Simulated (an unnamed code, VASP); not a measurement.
What r²SCAN cost for Na2CO3

The system is a crystal of composition Na2CO3. A relaxation of cell and atoms at the r²SCAN+rVV10 level (6 atoms, 8×8×4 k mesh) took 9.9 min in the unnamed code, on 2 threads of an Arm Neoverse V1.

Starting cell: 6 atoms, space group Pm, edges of 3.287, 3.102 and 8.639 Å, angles of 90°, 84.2° and 90°, 14.61 Å³ per atom. Relaxation of cell and atoms, computed with the unnamed code. Settings: plane waves to 500 eV with PAW; an 8×8×4 k mesh; no spin polarisation. r²SCAN+rVV10 took 9.9 min on 2 threads of an Arm Neoverse V1. Result: relaxed volume 12.88 Å³/atom, no gap.

The cell is the same as at the start above. Single point with forces and stress, run with VASP 6.6.1. Settings: plane waves to 600 eV with PAW (C, Na_pv, O); a 6×8×4 k mesh; no spin polarisation; PBEsol, with 1 MPI rank on an Intel Xeon. Result: no gap, pressure 0.7 GPa, largest force 0.641 eV/Å.

The forces show that the atoms are well away from equilibrium.

The r²SCAN+rVV10 run was launched with:
    dft run input.yaml --threads 2 --pin off --max-ram 2211MiB --backend cpu --events-out ev --progress --plain --runs-dir out

Times are wall-clock times, each measured once on a host shared with other jobs, which makes it rough. The unnamed code was a development build of December 2026, and later builds may differ in speed. The results hold for the settings shown, and need not be converged.
